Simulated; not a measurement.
# How long does r²SCAN take for CH5O3Y?

CH5O3Y has 10 atoms, and is taken here as neutral and with spin multiplicity 1. A run at the r²SCAN-D4/def2-SVP level (112 basis functions) finished in 2.6 s, on 2 threads of an Arm Neoverse V2.

Neighbour distances include: Y–O 1.95 to 2.79 Å, Y–C 2.29 Å, C–O 1.28 Å, Y–H 2.63 to 2.72 Å. No bond of normal length joins CH4O3Y and H, which come within 0.84 Å. Single points, run with an electronic-structure code. Each run used 2 threads of an Arm Neoverse V2.

| Method | Basis | Energy (hartree) | HOMO–LUMO gap (eV) | Wall time | Notes |
| --- | --- | --- | --- | --- | --- |
| r²SCAN-D4 | def2-SVP (112 functions) | −304.70228 | 1.20 | 2.6 s | no search from other starts; core potential |
| HF | STO-3G (52 functions) | −3559.21071 | – | 0.60 s |  |

No ratio is drawn from the two times, since the runs differ in settings.

The r²SCAN-D4/def2-SVP run was launched with `dft run input.yaml --threads 2 --pin off --max-ram 5220MiB --events-out events.jsonl --progress --plain --runs-dir runs`.

Each time is the wall time of a single run on a shared host, where other jobs can slow it. The times of the program are those of a development build of December 2026. Unless noted, its times include a search for a lower state from other starts. The results hold for the settings shown, and need not be converged.
